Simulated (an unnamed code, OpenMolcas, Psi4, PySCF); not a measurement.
# SeF at 15 levels of theory: results, times and hardware

SeF has 2 atoms, and is taken here with a charge of +1 and with spin multiplicity 1. A run at the CCSD(T)/aug-cc-pVTZ level (105 basis functions) needed 22 s in the unnamed code, on 1 thread of an Intel Xeon Platinum 8259CL (Cascade Lake).

Neighbour distances: Se–F 1.74 Å. Single points, computed with the unnamed code.

| Method | Basis | Energy (hartree) | Correlation energy (hartree) | HOMO–LUMO gap (eV) | Wall time | Hardware | Notes |
| --- | --- | --- | --- | --- | --- | --- | --- |
| PBE | aug-cc-pVTZ (105 functions) | −2500.57024 | – | – | 6.6 s | 1 thread, Intel Xeon Platinum 8259CL (Cascade Lake) |  |
| SVWN5 | aug-cc-pVTZ (105 functions) | −2496.97544 | – | – | 5.1 s | 1 thread, Intel Xeon Platinum 8259CL (Cascade Lake) |  |
| r²SCAN | aug-cc-pVTZ (105 functions) | −2500.95346 | – | – | 18 s | 1 thread, Intel Xeon Platinum 8259CL (Cascade Lake) |  |
| HF | aug-cc-pVTZ (105 functions) | −2498.91628 | – | 8.67 | 5.1 s | 1 thread, Intel Xeon Platinum 8259CL (Cascade Lake) |  |
| B3LYP | aug-cc-pVTZ (105 functions) | −2501.04950 | – | 0.92 | 9.3 s | 1 thread, Intel Xeon Platinum 8259CL (Cascade Lake) |  |
| PBE0 | aug-cc-pVTZ (105 functions) | −2500.62967 | – | 1.45 | 8.1 s | 1 thread, Intel Xeon Platinum 8259CL (Cascade Lake) |  |
| ωB97M-V | aug-cc-pVTZ (105 functions) | −2500.86130 | – | 6.18 | 37 s | 1 thread, Intel Xeon Platinum 8259CL (Cascade Lake) |  |
| B2PLYP | aug-cc-pVTZ (105 functions) | −2500.57691 | – | – | 12 s | 1 thread, Intel Xeon Platinum 8259CL (Cascade Lake) | 10 frozen orbitals |
| MP2 | aug-cc-pVTZ (105 functions) | −2499.37085 | −0.45457 | – | 8.7 s | 1 thread, Intel Xeon Platinum 8259CL (Cascade Lake) | 10 frozen orbitals |
| RPA@PBE0 | aug-cc-pVTZ (105 functions) | −2499.54703 | −0.65403 | – | 13 s | 1 thread, Intel Xeon Platinum 8259CL (Cascade Lake) | 10 frozen orbitals |
| CCSD(T) | aug-cc-pVTZ (105 functions) | −2499.40550 | −0.48922 | – | 22 s | 1 thread, Intel Xeon Platinum 8259CL (Cascade Lake) | 10 frozen orbitals |
| full CI | STO-3G (23 functions) | −2471.31658 | – | – | 0.72 s | 1 thread, Arm Neoverse V1 | 10 frozen orbitals |

With matching settings and hardware, B2PLYP/aug-cc-pVTZ took about 1.5 times as long as PBE0/aug-cc-pVTZ, and RPA@PBE0/aug-cc-pVTZ about 1.6 times. No ratio to PBE0/aug-cc-pVTZ is drawn for MP2/aug-cc-pVTZ, CCSD(T)/aug-cc-pVTZ or full CI/STO-3G, because of different hardware or settings or searches for a lower state. MP2/aug-cc-pVTZ gives 93 % of the correlation energy of CCSD(T)/aug-cc-pVTZ.

The geometry is the same as above. Single points, run with OpenMolcas 26.06. Settings: aug-cc-pVTZ (105 functions). Each run used 1 thread of an Arm Neoverse V1.

| Method | Energy (hartree) | Correlation energy (hartree) | HOMO–LUMO gap (eV) | Notes |
| --- | --- | --- | --- | --- |
| PBE | −2500.57024 | – | 0.96 |  |
| r²SCAN | −2500.95331 | – | 0.65 |  |
| HF | −2498.91628 | – | 8.67 |  |
| B3LYP | −2501.04950 | – | 0.92 |  |
| B2PLYP | −2500.57691 | – | – | 10 frozen orbitals |
| MP2 | −2499.37085 | −0.45457 | – | 10 frozen orbitals |
| CCSD(T) | −2499.40550 | −0.48922 | – | 10 frozen orbitals; Cholesky decomposition |

The geometry is the same as above. Single points, run with PySCF 2.14.0. Settings: aug-cc-pVTZ (105 functions).

| Method | Energy (hartree) | Correlation energy (hartree) | HOMO–LUMO gap (eV) | Hardware | Notes |
| --- | --- | --- | --- | --- | --- |
| PBE0 | −2500.62967 | – | 1.45 | 1 thread, Arm Neoverse V1 |  |
| B2PLYP | −2500.57691 | – | – | 1 thread, Arm Neoverse V2 | 10 frozen orbitals |
| CCSD(T) | −2499.40550 | −0.48922 | – | 1 thread, Arm Neoverse V1 | 10 frozen orbitals |

The geometry is the same as above. Single points, run with Psi4 1.11. Settings: aug-cc-pVTZ (105 functions). Each one ran with 1 thread of an AMD EPYC 7R43 (Zen 3).

| Method | Energy (hartree) | Correlation energy (hartree) | HOMO–LUMO gap (eV) | Notes |
| --- | --- | --- | --- | --- |
| ωB97X-V | −2500.75647 | – | 6.37 |  |
| DSD-PBEP86 | −2500.03312 | – | – | 10 frozen orbitals; density fitting for correlation |
| MP3 | −2499.36878 | −0.45250 | – | 10 frozen orbitals |

No ratio to ωB97X-V is drawn for DSD-PBEP86 or MP3, since the runs differ in settings.

The CCSD(T)/aug-cc-pVTZ (unnamed code) run was launched with `dft run in.yaml --threads 1 --pin off --max-ram 3480MiB --events-out events.jsonl --progress --plain --runs-dir runs`.

Times are wall-clock times, each measured once on a shared host, where other jobs can slow it. The times of the unnamed code are those of a development build of December 2026. Unless noted, its times include a search for a lower state from other starts. Results belong to these settings; their convergence is not shown here.
